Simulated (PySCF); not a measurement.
# How long does PBE0 take for C6H12S?

C6H12S (SMILES CC(C)SC1CC1) has 19 atoms, and is taken here as neutral and with spin multiplicity 1. An NMR calculation at the PBE0/pcSseg-1 level (186 basis functions) took 29 s in PySCF, on 1 thread of an Arm Neoverse V1. Every run below took under a minute.

Neighbour distances: C–S 1.80 to 1.85 Å, C–C 1.50 to 1.52 Å, C–H 1.08 to 1.09 Å. NMR calculations, run with PySCF 2.14.0 (with in-house routines). Settings: density fitting. Hardware for each run: 1 thread of an Arm Neoverse V1.

| Method | Basis | Mean C shielding (ppm) | Mean H shielding (ppm) | HOMO–LUMO gap (eV) | Wall time | Notes |
| --- | --- | --- | --- | --- | --- | --- |
| LC-ωPBE | 6-31++G** (202 functions) | 181.8 | 30.62 | 10.01 | 52 s |  |
| PBE0 | pcSseg-1 (186 functions) | 163.7 | 30.41 | 7.26 | 29 s | also field gradients |

No ratio is drawn from the two times, since the runs differ in settings.

Each time is the wall time of a single run on a host shared with other jobs, which makes it rough. The results hold for the settings shown, and need not be converged.
